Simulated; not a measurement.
# C4H9ClSi: results and run times by method

C4H9ClSi (SMILES C=C[SiH](Cl)CC) has 15 atoms, and is taken here as neutral and with spin multiplicity 1. A run at the CCSD(T)/def2-SVP level (137 basis functions) finished in 15 s, on 4 threads of an Arm Neoverse V2.

Neighbour distances include: Si–Cl 2.09 Å, Si–C 1.86 to 1.88 Å, C–C 1.34 to 1.53 Å, Si–H 1.49 Å. Single points, run with an electronic-structure code. Each run used 4 threads of an Arm Neoverse V2.

| Method | Basis | Energy (hartree) | Correlation energy (hartree) | Wall time | Notes |
| --- | --- | --- | --- | --- | --- |
| MP2 | def2-TZVPP (334 functions) | −906.26252 | −0.98819 | 8.4 s | 14 frozen orbitals |
| CCSD(T) | def2-SVP (137 functions) | −905.72809 | −0.88641 | 15 s | 14 frozen orbitals |

No ratio is drawn from the two times, since the runs differ in settings.

Another geometry was used too. Neighbour distances include: Si–Cl 2.03 Å, Si–C 1.89 to 1.91 Å, C–C 1.33 to 1.53 Å, Si–H 1.47 Å. Single point, run with an electronic-structure code. Settings: def2-SVP (137 functions); no search from other starts. r²SCAN-D4 took 1.6 s on 4 threads of an Arm Neoverse V2. Result: energy −907.06792 hartree.

The CCSD(T)/def2-SVP run was launched with `dft run input.yaml --threads 4 --pin off --max-ram 7830MiB --events-out events.jsonl --progress --plain --runs-dir runs`.

Times are wall-clock times, each measured once on a shared host, where other jobs can slow it. The program was a development build of December 2026, and later builds may differ in speed. Unless noted, its times include a search for a lower state from other starts. Results belong to these settings; their convergence is not shown here.
